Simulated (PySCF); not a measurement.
# How long does PBE0 take for C6H10OSi?

C6H10OSi (SMILES C=CC(=C)C(=C)O[SiH3]) has 18 atoms, and is taken here as neutral and with spin multiplicity 1. An NMR calculation at the PBE0/pcSseg-1 level (193 basis functions) needed 28 s in PySCF, on 1 thread of an Arm Neoverse V1. Every run below took under five minutes.

Neighbour distances include: Si–O 1.62 Å, C–O 1.35 Å, C–C 1.33 to 1.48 Å, Si–H 1.45 to 1.46 Å. NMR calculations with field gradients, computed with PySCF 2.14.0 (with in-house routines). Settings: density fitting. Each one ran with 1 thread of an Arm Neoverse V1.

| Method | Basis | Mean C shielding (ppm) | Mean H shielding (ppm) | HOMO–LUMO gap (eV) | Wall time | Notes |
| --- | --- | --- | --- | --- | --- | --- |
| B97-D | ANO-RCC-VDZP (166 functions) | 61.9 | 26.49 | 3.63 | 2.4 min | also a triplet excitation |
| PBE0 | pcSseg-1 (193 functions) | 52.1 | 26.30 | 5.51 | 28 s |  |

No ratio is drawn from the two times, since the runs differ in settings.

Each time is the wall time of a single run on a host shared with other jobs, which makes it rough. Results belong to these settings; their convergence is not shown here.
